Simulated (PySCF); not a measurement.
# C6H12BOP at 2 levels of theory: results, times and hardware

C6H12BOP (SMILES [BH3-][P+]1(C#C)CCOCC1) has 21 atoms, and is taken here as neutral and with spin multiplicity 1. An NMR calculation at the B3LYP/pcSseg-1 level (220 basis functions) finished in 39 s in PySCF, on 1 thread of an Arm Neoverse V1.

Neighbour distances include: C–P 1.77 to 1.83 Å, B–P 1.90 Å, C–O 1.40 Å, C–C 1.21 to 1.52 Å. NMR calculations, run with PySCF 2.14.0 (with in-house routines). Settings: pcSseg-1 (220 functions); density fitting. Each run used 1 thread of an Arm Neoverse V1.
- B3LYP: 39 s; mean C shielding 117.3 ppm, mean H shielding 29.11 ppm, HOMO–LUMO gap 6.76 eV
- PBE0 (continuum solvent, chloroform; also field gradients): 44 s; mean C shielding 123.1 ppm, mean H shielding 28.92 ppm, HOMO–LUMO gap 7.25 eV

No cost ratio is given, since the runs differ in settings.

Each time is the wall time of a single run on a host shared with other jobs, which makes it rough. Results belong to these settings; their convergence is not shown here.
